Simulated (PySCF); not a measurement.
# What B97-2 and PBE0 cost for C4H8O2

C4H8O2 (SMILES COC=CCO) has 14 atoms, and is taken here as neutral and with spin multiplicity 1. An NMR calculation at the PBE0/pcSseg-1 level (142 basis functions) took 12 s in PySCF, on 1 thread of an Arm Neoverse V2. Every run below took under a minute.

Neighbour distances: C–O 1.36 to 1.42 Å, C–C 1.33 to 1.50 Å, O–H 0.96 Å, C–H 1.08 to 1.10 Å. NMR calculations with field gradients, computed with PySCF 2.14.0 (with in-house routines). Settings: pcSseg-1 (142 functions); density fitting. Each run used 1 thread of an Arm Neoverse V2.

| Method | Mean C shielding (ppm) | Mean H shielding (ppm) | HOMO–LUMO gap (eV) | Wall time | Notes |
| --- | --- | --- | --- | --- | --- |
| B97-2 | 90.3 | 27.76 | 6.79 | 12 s | continuum solvent, chloroform |
| PBE0 | 89.4 | 27.81 | 7.05 | 12 s |  |

No cost ratio is given, since the runs differ in settings.

Each time is the wall time of a single run on a shared host, where other jobs can slow it. Results belong to these settings; their convergence is not shown here.
